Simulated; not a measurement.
# LiAu2Ge: results and run times by method

The system is a crystal of composition LiAu2Ge. A relaxation of cell and atoms at the r²SCAN level (4 atoms, 12×12×12 k mesh) needed 1.8 min, on 1 thread of an Arm Neoverse V1. Every run below took under five minutes.

Starting cell: 4 atoms, space group Fm-3m, edges of 4.573 Å, angles of 60°, 16.90 Å³ per atom. Relaxations of cell and atoms, computed with an electronic-structure code. Settings: a 12×12×12 k mesh; no spin polarisation. Each one ran with 1 thread of an Arm Neoverse V1.
- PBE (plane waves to 420 eV with PAW): 26 s; relaxed volume 16.86 Å³/atom, no gap
- r²SCAN (plane waves to 500 eV with PAW): 1.8 min; relaxed volume 16.33 Å³/atom, no gap

No ratio is drawn from the two times, since the runs differ in settings.

The r²SCAN run was launched with `dft run input.yaml --threads 1 --pin off --max-ram 2560MiB --backend cpu --events-out ev --progress --plain --runs-dir out`.

Each time is the wall time of a single run on a shared host, where other jobs can slow it. The program was a development build of December 2026, and later builds may differ in speed. The results hold for the settings shown, and need not be converged.
